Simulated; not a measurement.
# AlO5 at 2 levels of theory: results, times and hardware

The system is a crystal of composition AlO5. A run at the r²SCAN level (6 atoms, 8×8×10 k mesh) took 50 s, on 1 thread of an Arm Neoverse V1. Every run below took under five minutes.

Cell: 6 atoms, space group C2/m, edges of 5.729, 5.729 and 3.408 Å, angles of 103.6°, 103.6° and 125.1°, 13.11 Å³ per atom. Single points with forces and stress, computed with an electronic-structure code. Settings: an 8×8×10 k mesh; no spin polarisation. Hardware for each run: 1 thread of an Arm Neoverse V1.
- PBE (plane waves to 420 eV with PAW; also bands on a path, DOS, Bader charges, populations and fields on a grid): 2.0 min; no gap, pressure 0.0 GPa, largest force 0.001 eV/Å
- r²SCAN (plane waves to 500 eV with PAW): 50 s; no gap, pressure −4.1 GPa, largest force 0.577 eV/Å

No ratio is drawn from the two times, since the runs differ in settings.

The r²SCAN run was launched with `dft run input.yaml --threads 1 --pin off --max-ram 2560MiB --backend cpu --events-out ev --progress --plain --runs-dir out`.

Times are wall-clock times, each measured once on a shared host, where other jobs can slow it. The program was a development build of December 2026, and later builds may differ in speed. The results hold for the settings shown, and need not be converged.
